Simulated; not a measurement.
# C5H2FNSe: results and run times by method

C5H2FNSe (SMILES N#Cc1cc(F)c[se]1) has 10 atoms, and is taken here as neutral and with spin multiplicity 1. A run at the CCSD(T)/def2-SVP level (140 basis functions) took 89 s, on 2 threads of an Arm Neoverse V1. Every run below took under five minutes.

Neighbour distances include: C–Se 1.85 to 1.87 Å, C–F 1.32 Å, C–N 1.16 Å, C–C 1.37 to 1.42 Å. Single points, computed with an electronic-structure code. Each one ran with 2 threads of an Arm Neoverse V1.
- MP2 (def2-TZVPP, 293 functions; 16 frozen orbitals): 22 s; energy −2745.79592 hartree, correlation energy −1.47652 hartree
- CCSD(T) (def2-SVP, 140 functions; 16 frozen orbitals): 89 s; energy −2744.89250 hartree, correlation energy −1.27541 hartree

No ratio is drawn from the two times, since the runs differ in settings.

Another geometry was used too. Neighbour distances include: C–Se 1.84 to 1.88 Å, C–F 1.34 Å, C–N 1.15 Å, C–C 1.36 to 1.41 Å. Single point, run with an electronic-structure code. Settings: def2-SVP (140 functions); no search from other starts. r²SCAN-D4 took 4.5 s on 2 threads of an Arm Neoverse V1. Result: energy −2747.09969 hartree, HOMO–LUMO gap 3.76 eV.

The CCSD(T)/def2-SVP run was launched with `dft run input.yaml --threads 2 --pin off --max-ram 5220MiB --events-out events.jsonl --progress --plain --runs-dir runs`.

Times are wall-clock times, each measured once on a shared host, where other jobs can slow it. The times of the program are those of a development build of December 2026. Unless noted, its times include a search for a lower state from other starts. The results hold for the settings shown, and need not be converged.
